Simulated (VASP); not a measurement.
# How long does r²SCAN take for YNiCuSi2?

The system is a crystal of composition YNiCuSi2. A run at the r²SCAN level (5 atoms, 10×10×10 k mesh) needed 18 min in VASP, with 1 MPI rank on an AMD EPYC (Zen 5).

Cell: 5 atoms, space group I-4m2, edges of 3.981, 3.981 and 5.655 Å, angles of 110.6°, 110.6° and 90°, 15.55 Å³ per atom. Single points with forces and stress, computed with VASP 6.6.1. Settings: a 10×10×10 k mesh; no spin polarisation. Hardware for each run: 1 MPI rank on an AMD EPYC (Zen 5).
- PBEsol (plane waves to 600 eV with PAW (Cu, Ni, Si, Y_sv)): 3.8 min; no gap, pressure −5.5 GPa, largest force 0.172 eV/Å
- r²SCAN (plane waves to 660 eV with PAW (Cu, Ni, Si, Y_sv)): 18 min; no gap, pressure −3.4 GPa, largest force 0.152 eV/Å

No cost ratio is given, since the runs differ in settings. The time of r²SCAN includes a first step with PBE, which took 4.6 min.

Each step of the r²SCAN run was launched with `mpirun -np 1 vasp_std > vasp.out`.

Each time is the wall time of a single run on a host shared with other jobs, which makes it rough. Results belong to these settings; their convergence is not shown here.
